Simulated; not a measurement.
# What PBE and PBE0 cost for AlPH3F3

AlPH3F3 has 8 atoms, and is taken here as neutral and with spin multiplicity 1. A geometry optimisation at the PBE0/cc-pVDZ level (93 basis functions) finished in 28 s, on 2 threads of an Arm Neoverse V1. Every run below took under a minute.

Neighbour distances at the start: Al–P 2.29 Å, Al–F 1.68 to 1.69 Å, P–H 1.43 Å, F–H 0.93 Å. No bond of normal length joins AlPH2F2 and HF, which come within 2.62 Å. Geometry optimisation, run with an electronic-structure code. Settings: cc-pVDZ (93 functions). PBE0 took 28 s on 2 threads of an Arm Neoverse V1. Result: energy −884.76375 hartree, dipole 3.22 D.

Neighbour distances at the start: Al–P 2.29 Å, Al–F 1.67 Å, P–H 1.44 Å, F–H 0.94 Å. No bond of normal length joins AlPH2F2 and HF, which come within 2.62 Å. Geometry optimisation, computed with an electronic-structure code. Settings: def2-SVP (93 functions). PBE took 26 s on 2 threads of an AMD EPYC 7R43 (Zen 3). Result: energy −884.28397 hartree, dipole 2.79 D.

The PBE0/cc-pVDZ run was launched with `dft run input.yaml --threads 2 --pin off --max-ram 3072MiB --backend cpu --events-out ev --progress --plain --runs-dir out`.

Each time is the wall time of a single run on a host shared with other jobs, which makes it rough. The program was a development build of December 2026, and later builds may differ in speed. Unless noted, its times include a search for a lower state from other starts. The results hold for the settings shown, and need not be converged.
